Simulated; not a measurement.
# How long does CCSD(T) take for Al2H2S2F4?

Al2H2S2F4 (SMILES [F][Al-]1([F])[SH+][Al-]([F])([F])[SH+]1) has 10 atoms, and is taken here as neutral and with spin multiplicity 1. A run at the CCSD(T)/def2-SVP level (138 basis functions) took 16 s, on 4 threads of an Intel Xeon Platinum 8259CL (Cascade Lake).

Neighbour distances: Al–S 2.34 Å, Al–F 1.64 Å, S–H 1.35 Å. Single points, computed with an electronic-structure code. Each one ran with 4 threads of an Intel Xeon Platinum 8259CL (Cascade Lake).

| Method | Basis | Energy (hartree) | Correlation energy (hartree) | HOMO–LUMO gap (eV) | Dipole (D) | Wall time | Notes |
| --- | --- | --- | --- | --- | --- | --- | --- |
| LDA | def2-TZVPP (320 functions) | −1675.14464 | – | 6.37 | – | 2.3 s |  |
| revPBE-D4 | def2-TZVPP (320 functions) | −1682.13648 | – | 6.45 | – | 3.4 s |  |
| B97M-V | def2-TZVPP (320 functions) | −1682.05260 | – | 7.04 | – | 11 s |  |
| r²SCAN-D4 | def2-TZVPP (320 functions) | −1682.26006 | – | 7.00 | 0.02 | 7.0 s | also forces |
| HSE06-D4 | def2-TZVPP (320 functions) | −1681.59560 | – | 7.82 | – | 8.0 s |  |
| PBE0-D4 | def2-TZVPP (320 functions) | −1681.63883 | – | 8.60 | – | 7.0 s |  |
| r²SCAN0-D4 | def2-TZVPP (320 functions) | −1682.18840 | – | 8.95 | – | 10 s |  |
| PBE-QIDH | def2-TZVPP (320 functions) | −1681.24851 | – | – | – | 11 s | 24 frozen orbitals |
| MP2 | def2-TZVPP (320 functions) | −1680.03073 | −1.51285 | – | – | 8.5 s | 24 frozen orbitals |
| RPA@PBE | def2-TZVPP (320 functions) | −1680.74214 | −2.32995 | – | – | 9.0 s | 24 frozen orbitals |
| CCSD(T) | def2-SVP (138 functions) | −1678.74530 | −1.19309 | – | – | 16 s | 24 frozen orbitals |

At the same numerical settings on the same kind of machine, PBE-QIDH/def2-TZVPP took about 4.8 times as long as LDA/def2-TZVPP, MP2/def2-TZVPP about 3.7 times and RPA@PBE/def2-TZVPP about 3.9 times. No ratio to LDA/def2-TZVPP is drawn for r²SCAN-D4/def2-TZVPP or CCSD(T)/def2-SVP, since the runs differ in settings.

The CCSD(T)/def2-SVP run was launched with `dft run in.yaml --threads 4 --pin off --events-out ev --progress --plain --max-ram 11315MiB`.

Times are wall-clock times, each measured once on a host shared with other jobs, which makes it rough. The times of the program are those of a development build of December 2026. Unless noted, its times include a search for a lower state from other starts. The results hold for the settings shown, and need not be converged.
